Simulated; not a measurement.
BGeHCl: results and run times by method

BGeHCl has 4 atoms, and is taken here as neutral and with spin multiplicity 2. A run at the CCSDT(Q)/cc-pVDZ level (64 basis functions) finished in 1.7 min, on 1 thread of an Intel Xeon Platinum 8488C (Sapphire Rapids).

Neighbour distances: B–Ge 2.01 Å, B–Cl 1.72 Å, Ge–H 1.55 Å. Single points, run with an electronic-structure code. Hardware for each run: 1 thread of an Intel Xeon Platinum 8488C (Sapphire Rapids).

Method         Basis                   Energy (hartree)  Correlation energy (hartree)  Dipole (D)  Wall time  Notes
BLYP           cc-pVDZ (64 functions)  −2562.60401       –                             –           3.9 s      unrestricted
PBE            cc-pVDZ (64 functions)  −2562.01754       –                             –           3.9 s      unrestricted
r²SCAN         cc-pVDZ (64 functions)  −2562.50115       –                             0.35        9.0 s      unrestricted; also forces
HF             cc-pVDZ (64 functions)  −2560.04710       –                             –           5.5 s      unrestricted
B3LYP          cc-pVDZ (64 functions)  −2562.62036       –                             –           3.8 s      unrestricted
ωB97M-V        cc-pVDZ (64 functions)  −2562.40114       –                             0.51        15 s       unrestricted; also forces
ωB97X-V        cc-pVDZ (64 functions)  −2562.27562       –                             –           15 s       unrestricted
B2PLYP         cc-pVDZ (64 functions)  −2561.95746       –                             –           11 s       20 frozen orbitals; unrestricted
MP2            STO-3G (33 functions)   −2531.24570       −0.09743                      –           1.1 s      20 frozen orbitals; restricted open-shell; also forces
RPA@PBE        cc-pVDZ (64 functions)  −2560.50646       −0.51419                      –           6.5 s      20 frozen orbitals; unrestricted
MRCISD+Q(9,9)  cc-pVDZ (64 functions)  −2560.37120       –                             –           26 s       frozen core; restricted open-shell
CCSD           cc-pVDZ (64 functions)  −2560.35496       −0.30785                      –           32 s       20 frozen orbitals; unrestricted
CCSD(T)        cc-pVDZ (64 functions)  −2560.37152       −0.34419                      –           26 s       20 frozen orbitals; restricted open-shell; also forces
CCSDT(Q)       cc-pVDZ (64 functions)  −2560.37456       −0.34723                      –           1.7 min    20 frozen orbitals; restricted open-shell

No ratio to PBE/cc-pVDZ is drawn for the higher levels, because of different settings or searches for a lower state. ⟨S²⟩ of the unrestricted determinant reaches 1.50, against 0.75 for a pure spin state. CCSDT(Q)/cc-pVDZ lies 3.04 millihartree below CCSD(T)/cc-pVDZ. The T1 diagnostic reaches 0.076, so coupled cluster is less dependable here than usual.

The CCSDT(Q)/cc-pVDZ run was launched with:
    dft run in.yaml --threads 1 --pin off --events-out ev --progress --plain --max-ram 2393MiB

Times are wall-clock times, each measured once on a shared host, where other jobs can slow it. The program was a development build of December 2026, and later builds may differ in speed. Unless noted, its times include a search for a lower state from other starts. Results belong to these settings; their convergence is not shown here.
